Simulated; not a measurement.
# The cost of calculations on C6H4Si

C6H4Si has 11 atoms, and is taken here with a charge of +1 and with spin multiplicity 2. A run at the PBE0/def2-SVPD level (176 basis functions) finished in 32 s, on 2 threads of an Arm Neoverse V2. Every run below took under five minutes.

Neighbour distances: Si–C 1.82 Å, C–C 1.21 Å, Si–H 1.48 Å, C–H 1.07 Å. Single point, computed with an electronic-structure code. Settings: def2-TZVPD (301 functions); restricted open-shell. r²SCAN0-D3(BJ) took 95 s on 4 threads of an Arm Neoverse V2. Result: energy −519.87820 hartree.

Another geometry was used too. Neighbour distances: Si–C 1.83 Å, C–C 1.22 Å, Si–H 1.49 Å, C–H 1.08 Å. Single point, run with an electronic-structure code. Settings: def2-SVPD (176 functions); unrestricted. PBE0 took 32 s on 2 threads of an Arm Neoverse V2. Result: energy −519.31736 hartree.

The PBE0/def2-SVPD run was launched with `dft run input.yaml --threads 2 --pin off --max-ram 5220MiB --events-out events.jsonl --progress --plain --runs-dir runs`.

Times are wall-clock times, each measured once on a host shared with other jobs, which makes it rough. The times of the program are those of a development build of December 2026. Unless noted, its times include a search for a lower state from other starts. The results hold for the settings shown, and need not be converged.
